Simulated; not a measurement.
# Timings for CH3AlMgN: HF and r²SCAN

CH3AlMgN has 7 atoms, and is taken here as neutral and with spin multiplicity 2. A run at the r²SCAN-D4/def2-SVP level (79 basis functions) finished in 8.7 s, on 1 thread of an Arm Neoverse N1. Every run below took under ten seconds.

Neighbour distances include: Mg–Al 2.62 Å, Al–N 1.86 Å, Al–C 2.44 Å, Mg–C 2.36 Å. Single points, computed with an electronic-structure code. Settings: unrestricted. Each run used 1 thread of an Arm Neoverse N1.

| Method | Basis | Energy (hartree) | Wall time | Notes |
| --- | --- | --- | --- | --- |
| r²SCAN-D4 | def2-SVP (79 functions) | −536.76632 | 8.7 s | no search from other starts |
| HF | STO-3G (31 functions) | −528.92286 | 0.63 s |  |

No ratio is drawn from the two times, since the runs differ in settings.

The r²SCAN-D4/def2-SVP run was launched with `dft run input.yaml --threads 1 --pin off --max-ram 2610MiB --events-out events.jsonl --progress --plain --runs-dir runs`.

Each time is the wall time of a single run on a shared host, where other jobs can slow it. The times of the program are those of a development build of December 2026. Unless noted, its times include a search for a lower state from other starts. Results belong to these settings; their convergence is not shown here.
